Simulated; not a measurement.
# Timings for NaAg4: LDA, RPA@PBE and more

NaAg4 has 5 atoms, and is taken here as neutral and with spin multiplicity 2. A run at the RPA@PBE/def2-TZVP level (192 basis functions) took 17 s, on 4 threads of an Arm Neoverse V1, building on an earlier run. Every run below took under five minutes.

Neighbour distances: Ag–Ag 2.61 to 2.74 Å, Na–Ag 2.93 to 2.94 Å. Single points, run with an electronic-structure code. Settings: unrestricted; no search from other starts. Hardware for each run: 4 threads of an Arm Neoverse V1.

| Method | Basis | Energy (hartree) | Correlation energy (hartree) | Wall time | Notes |
| --- | --- | --- | --- | --- | --- |
| LDA | def2-TZVP (192 functions) | −748.53529 | – | 2.7 s | core potential; started from an earlier run |
| revPBE-D4 | def2-TZVP (192 functions) | −750.58350 | – | 7.0 s | core potential; started from an earlier run |
| r²SCAN-D4 | def2-TZVP (192 functions) | −750.54793 | – | 17 s | core potential; started from an earlier run |
| HF | STO-3G (117 functions) | −20746.29641 | – | 1.9 min |  |
| HSE06-D4 | def2-TZVP (192 functions) | −750.24070 | – | 10 s | core potential; started from an earlier run |
| PBE0-D4 | def2-TZVP (192 functions) | −750.24816 | – | 12 s | core potential; started from an earlier run |
| MP2 | def2-TZVP (192 functions) | −748.52097 | −2.14352 | 13 s | 1 frozen orbital; core potential; started from an earlier run |
| RPA@PBE | def2-TZVP (192 functions) | −749.08403 | −2.80560 | 17 s | 1 frozen orbital; core potential; started from an earlier run |

No ratio to LDA/def2-TZVP is drawn for the higher levels, because of a start from an earlier run. ⟨S²⟩ of the unrestricted determinant reaches 4.01, against 0.75 for a pure spin state.

The RPA@PBE/def2-TZVP run was launched with `dft run in.yaml --threads 4 --pin off --events-out ev --progress --plain --max-ram 4787MiB`.

Times are wall-clock times, each measured once on a shared host, where other jobs can slow it. The times of the program are those of a development build of December 2026. Results belong to these settings; their convergence is not shown here.
